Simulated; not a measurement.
# What PBE and CCSD(T) cost for CuBr2

CuBr2 (SMILES BrBr.[Cu+]) has 3 atoms, and is taken here with a charge of +1 and with spin multiplicity 1. A run at the CCSD(T)/def2-TZVPPD level (181 basis functions) needed 11 s, on 4 threads of an Intel Xeon 6975P-C (Granite Rapids). Every run below took under a minute.

Neighbour distances: Br–Br 2.30 Å. No bond of normal length joins Cu and Br2, which come within 3.44 Å. Single points, run with an electronic-structure code. Settings: def2-TZVPPD (181 functions). Each one ran with 4 threads of an Intel Xeon 6975P-C (Granite Rapids).
- PBE-D4: 2.8 s; energy −6787.51027 hartree
- r²SCAN-D4: 5.5 s; energy −6788.46855 hartree
- B3LYP-D4: 1.7 s; energy −6788.63498 hartree
- PBE0-D4: 1.8 s; energy −6787.68977 hartree, HOMO–LUMO gap 2.79 eV
- ωB97M-V: 4.4 s; energy −6788.15318 hartree
- CCSD(T) (27 frozen orbitals): 11 s; energy −6784.51093 hartree, correlation energy −0.98974 hartree

With matching settings and hardware, r²SCAN-D4 took about 2.0 times as long as PBE-D4, ωB97M-V about 1.6 times and CCSD(T) about 4.0 times.

The CCSD(T) run was launched with `dft run in.yaml --threads 4 --pin off --events-out ev --progress --plain --max-ram 9574MiB`.

Each time is the wall time of a single run on a shared host, where other jobs can slow it. The program was a development build of December 2026, and later builds may differ in speed. Unless noted, its times include a search for a lower state from other starts. The results hold for the settings shown, and need not be converged.
